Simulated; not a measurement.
# C4H5N3O: results and run times by method

C4H5N3O (SMILES Nc1cn[nH]c1C=O) has 13 atoms, and is taken here as neutral and with spin multiplicity 1. A run at the CCSD(T)/def2-SVP level (137 basis functions) finished in 76 s, on 2 threads of an Arm Neoverse V1.

Neighbour distances include: C–O 1.22 Å, N–N 1.32 Å, C–N 1.34 to 1.38 Å, C–C 1.41 to 1.44 Å. Single points, computed with an electronic-structure code. Each run used 2 threads of an Arm Neoverse V1.
- MP2 (def2-TZVPP, 318 functions; 8 frozen orbitals): 20 s; energy −394.17536 hartree, correlation energy −1.47452 hartree
- CCSD(T) (def2-SVP, 137 functions; 8 frozen orbitals): 76 s; energy −393.52618 hartree, correlation energy −1.27601 hartree

No cost ratio is given, since the runs differ in settings.

Another geometry was used too. Neighbour distances include: C–O 1.22 Å, N–N 1.32 Å, C–N 1.32 to 1.37 Å, C–C 1.41 to 1.42 Å. Single point, computed with an electronic-structure code. Settings: def2-SVP (137 functions); no search from other starts. r²SCAN-D4 took 4.2 s on 2 threads of an Arm Neoverse V1. Result: energy −394.38941 hartree, HOMO–LUMO gap 3.13 eV.

The CCSD(T)/def2-SVP run was launched with `dft run input.yaml --threads 2 --pin off --max-ram 5220MiB --events-out events.jsonl --progress --plain --runs-dir runs`.

Each time is the wall time of a single run on a host shared with other jobs, which makes it rough. The program was a development build of December 2026, and later builds may differ in speed. Unless noted, its times include a search for a lower state from other starts. Results belong to these settings; their convergence is not shown here.
